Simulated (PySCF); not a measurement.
# What PBE and B3LYP cost for SiHOF5

SiHOF5 (SMILES O[Si-2](F)(F)(F)(F)F) has 8 atoms, and is taken here with a charge of −2 and with spin multiplicity 1. An NMR calculation at the B3LYP/pcSseg-1 level (131 basis functions) finished in 20 s in PySCF, on 1 thread of an Intel Xeon at 2.3 GHz. Every run below took under a minute.

Neighbour distances: Si–F 1.71 to 1.75 Å, Si–O 1.75 Å, O–H 0.95 Å. NMR calculations, run with PySCF 2.14.0 (with in-house routines). Settings: pcSseg-1 (131 functions); density fitting. Each one ran with 1 thread of an Intel Xeon at 2.3 GHz.
- PBE: 18 s; mean H shielding 33.78 ppm, HOMO–LUMO gap 5.90 eV
- B3LYP: 20 s; mean H shielding 33.74 ppm, HOMO–LUMO gap 8.05 eV
- PBE0: 15 s; mean H shielding 33.58 ppm, HOMO–LUMO gap 8.80 eV

No ratio to PBE is drawn for B3LYP or PBE0, because of possibly different loads on the hosts. A busy host probably lengthened the run of B3LYP.

Each time is the wall time of a single run on a shared host, where other jobs can slow it. The results hold for the settings shown, and need not be converged.
